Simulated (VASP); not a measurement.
# How long does r²SCAN take for In3Se2?

The system is a crystal of composition In3Se2. A run at the r²SCAN level (5 atoms, 12×12×4 k mesh) needed 30 min in VASP, with 1 MPI rank on an AMD EPYC (Zen 5).

Cell: 5 atoms, space group P-3m1, edges of 4.145, 4.145 and 10.617 Å, angles of 90°, 90° and 120°, 31.60 Å³ per atom. Single points with forces and stress, run with VASP 6.6.1. Settings: a 12×12×4 k mesh; no spin polarisation.
- PBE (plane waves to 500 eV with PAW (In_d, Se)): 4.4 min with 1 MPI rank on an Intel Xeon; no gap, pressure 0.0 GPa, largest force 0.009 eV/Å
- r²SCAN (plane waves to 550 eV with PAW (In_d, Se); also fields on a grid): 30 min with 1 MPI rank on an AMD EPYC (Zen 5); no gap, pressure −1.1 GPa, largest force 0.131 eV/Å

No ratio is drawn from the two times, since the runs differ in hardware and settings. The time of r²SCAN includes a first step with PBE, which took 4.1 min.

Each step of the r²SCAN run was launched with `mpirun -np 1 vasp_std > vasp.out`.

Times are wall-clock times, each measured once on a host shared with other jobs, which makes it rough. The results hold for the settings shown, and need not be converged.
